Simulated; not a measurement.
# The cost of calculations on C2H4SSi

C2H4SSi has 8 atoms, and is taken here as neutral and with spin multiplicity 1. A run at the CCSD(T)/def2-TZVPP level (202 basis functions) needed 46 s, on 2 threads of an Arm Neoverse V2. Every run below took under a minute.

Neighbour distances include: Si–C 1.83 Å, C–C 1.22 Å, S–H 1.34 Å, Si–H 1.53 Å. No bond of normal length joins C2H2Si and H2S, which come within 2.75 Å. Single points, computed with an electronic-structure code. Settings: def2-TZVPP (202 functions). Hardware for each run: 2 threads of an Arm Neoverse V2.
- PBE-D4: 1.6 s; energy −765.79786 hartree
- r²SCAN-D4: 3.2 s; energy −766.11172 hartree
- B3LYP-D4: 2.0 s; energy −766.27754 hartree
- PBE0-D4: 2.3 s; energy −765.85916 hartree, HOMO–LUMO gap 3.62 eV
- ωB97M-V: 7.0 s; energy −766.14321 hartree
- CCSD(T) (12 frozen orbitals): 46 s; energy −765.13079 hartree, correlation energy −0.67116 hartree

With matching settings and hardware, r²SCAN-D4 took about 1.9 times as long as PBE-D4, ωB97M-V about 4.2 times and CCSD(T) about 28 times.

The CCSD(T) run was launched with `dft run in.yaml --threads 2 --pin off --events-out ev --progress --plain --max-ram 4352MiB`.

Times are wall-clock times, each measured once on a host shared with other jobs, which makes it rough. The program was a development build of December 2026, and later builds may differ in speed. Unless noted, its times include a search for a lower state from other starts. Results belong to these settings; their convergence is not shown here.
